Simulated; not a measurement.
# What HF and r²SCAN cost for C3H3GaLi

C3H3GaLi has 8 atoms, and is taken here with a charge of −1 and with spin multiplicity 1. A run at the r²SCAN-D4/def2-SVPD level (134 basis functions) took 3.6 s, on 2 threads of an Arm Neoverse V1.

Neighbour distances include: Ga–C 2.16 Å, C–C 1.37 to 1.47 Å, Li–C 2.08 Å, C–H 1.07 Å. No bond of normal length joins C3H2GaLi and H, which come within 2.17 Å. Single points, run with an electronic-structure code. Hardware for each run: 2 threads of an Arm Neoverse V1.
- r²SCAN-D4 (def2-SVPD, 134 functions; no search from other starts): 3.6 s; energy −2047.91376 hartree
- HF (STO-3G, 41 functions): 0.79 s; energy −2021.83735 hartree

No ratio is drawn from the two times, since the runs differ in settings.

The r²SCAN-D4/def2-SVPD run was launched with `dft run input.yaml --threads 2 --pin off --max-ram 4350MiB --events-out events.jsonl --progress --plain --runs-dir runs`.

Times are wall-clock times, each measured once on a shared host, where other jobs can slow it. The times of the program are those of a development build of December 2026. Unless noted, its times include a search for a lower state from other starts. The results hold for the settings shown, and need not be converged.
